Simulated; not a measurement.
# How long does PBE-QIDH take for CH4OZn?

CH4OZn has 7 atoms, and is taken here with a charge of −1 and with spin multiplicity 2. A run at the PBE-QIDH/STO-3G level (32 basis functions) took 31 s, on 2 threads of an AMD EPYC 7R13 (Zen 3). Every run below took under a minute.

Neighbour distances: Zn–O 1.77 Å, C–O 1.40 Å, Zn–H 1.51 Å, C–H 1.10 Å. Single point, computed with an electronic-structure code. Settings: 6-31G* (70 functions); unrestricted. wPBEh took 6.0 s on 2 threads of an AMD EPYC 7R13 (Zen 3). Result: energy −1894.37199 hartree.

Another geometry was used too. Neighbour distances: Zn–O 1.79 Å, C–O 1.44 Å, Zn–H 1.54 Å, C–H 1.03 to 1.12 Å. The geometry need not be a minimum. Single point, run with an electronic-structure code. Settings: STO-3G (32 functions); unrestricted. PBE-QIDH (7 frozen orbitals) took 31 s on 2 threads of an AMD EPYC 7R13 (Zen 3). Result: energy −1871.96572 hartree.

⟨S²⟩ of the unrestricted determinant reaches 2.44, against 0.75 for a pure spin state.

The PBE-QIDH/STO-3G run was launched with `dft run in.yaml --threads 2 --pin off --events-out ev --progress --plain --max-ram 22528MiB --backend cpu`.

Times are wall-clock times, each measured once on a shared host, where other jobs can slow it. The times of the program are those of a development build of December 2026. Unless noted, its times include a search for a lower state from other starts. Results belong to these settings; their convergence is not shown here.
